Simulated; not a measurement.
# What PBE0 and CCSD(T) cost for Si2HOF

Si2HOF (SMILES F[Si]1=[SiH]O1) has 5 atoms, and is taken here as neutral and with spin multiplicity 1. A run at the CCSD(T)/def2-TZVPP level (160 basis functions) finished in 36 s, on 1 thread of an Intel Xeon at 2.7 GHz. Every run below took under a minute.

Neighbour distances: Si–Si 2.66 Å, Si–F 1.63 Å, Si–O 1.65 to 1.76 Å, Si–H 1.63 Å. Single points, computed with an electronic-structure code. Each run used 1 thread of an Intel Xeon at 2.7 GHz.

| Method | Basis | Energy (hartree) | Correlation energy (hartree) | HOMO–LUMO gap (eV) | Dipole (D) | Wall time | Notes |
| --- | --- | --- | --- | --- | --- | --- | --- |
| PBE0 | def2-TZVPD (175 functions) | −754.39691 | – | 4.61 | 2.01 | 8.4 s | also forces |
| CCSD(T) | def2-TZVPP (160 functions) | −753.65042 | −0.74052 | – | – | 36 s | 12 frozen orbitals |

No cost ratio is given, since the runs differ in settings.

The CCSD(T)/def2-TZVPP run was launched with `dft run input.yaml --threads 1 --pin off --max-ram 2610MiB --events-out events.jsonl --progress --plain --runs-dir runs`.

Times are wall-clock times, each measured once on a shared host, where other jobs can slow it. The times of the program are those of a development build of December 2026. Unless noted, its times include a search for a lower state from other starts. Results belong to these settings; their convergence is not shown here.
